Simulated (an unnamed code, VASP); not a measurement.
# What r²SCAN cost for Ge16H4

The system is a slab of composition Ge16H4. A relaxation of the atoms at the r²SCAN level (20 atoms, 4×8×1 k mesh) finished in 5.8 min in the unnamed code, on 4 threads of an Intel Xeon 6975P-C (Granite Rapids).

Starting cell: 20 atoms, edges of 8.023, 4.012 and 26.867 Å, angles of 90°. Relaxation of the atoms, run with the unnamed code. Further output: fields on a grid. Settings: plane waves to 500 eV with PAW (an earlier set); a 4×8×1 k mesh; no spin polarisation. r²SCAN took 5.8 min on 4 threads of an Intel Xeon 6975P-C (Granite Rapids). Result: gap 0.96 eV.

Another structure of this composition: 20 atoms, edges of 8.033, 4.016 and 26.879 Å, angles of 90°. Single point with forces, stress and fields on a grid, run with VASP 6.6.1. Settings: plane waves to 410 eV with PAW (Ge_d, H); a 4×8×1 k mesh; no spin polarisation; PBE. Result: gap 0.55 eV, largest force 0.020 eV/Å.

The r²SCAN run was launched with `dft run input.yaml --threads 4 --pin off --max-ram 10240MiB --backend cpu --events-out ev --progress --plain --runs-dir out`.

Each time is the wall time of a single run on a shared host, where other jobs can slow it. The times of the unnamed code are those of a development build of December 2026. Gaps lie between the cell's highest filled and lowest empty level on the k mesh. Results belong to these settings; their convergence is not shown here.
